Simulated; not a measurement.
# What PBE and r²SCAN cost for WMo2

The system is a crystal of composition WMo2. A run at the r²SCAN level (3 atoms, 18×18×18 k mesh) finished in 3.4 min, on 1 thread of an Intel Xeon Platinum 8488C (Sapphire Rapids). Every run below took under five minutes.

Cell: 3 atoms, space group Fmmm, edges of 7.081, 6.901 and 2.745 Å, angles of 82.4°, 75° and 22.6°, 15.91 Å³ per atom. Single points with forces, stress, bands on a path, DOS, Bader charges, populations and fields on a grid, run with an electronic-structure code. Settings: an 18×18×18 k mesh; no spin polarisation. Each run used 1 thread of an Intel Xeon Platinum 8488C (Sapphire Rapids).
- LDA (plane waves to 420 eV with PAW): 1.7 min; no gap, pressure −13.0 GPa, largest force 0.029 eV/Å
- PBE (plane waves to 420 eV with PAW): 1.7 min; no gap, pressure 0.0 GPa, largest force 0.000 eV/Å
- r²SCAN (plane waves to 500 eV with PAW): 3.4 min; no gap, pressure −3.1 GPa, largest force 0.042 eV/Å

No ratio to PBE is drawn for r²SCAN, since the runs differ in settings.

The r²SCAN run was launched with `dft run input.yaml --threads 1 --pin off --max-ram 2560MiB --backend cpu --events-out ev --progress --plain --runs-dir out`.

Times are wall-clock times, each measured once on a shared host, where other jobs can slow it. The program was a development build of December 2026, and later builds may differ in speed. The results hold for the settings shown, and need not be converged.
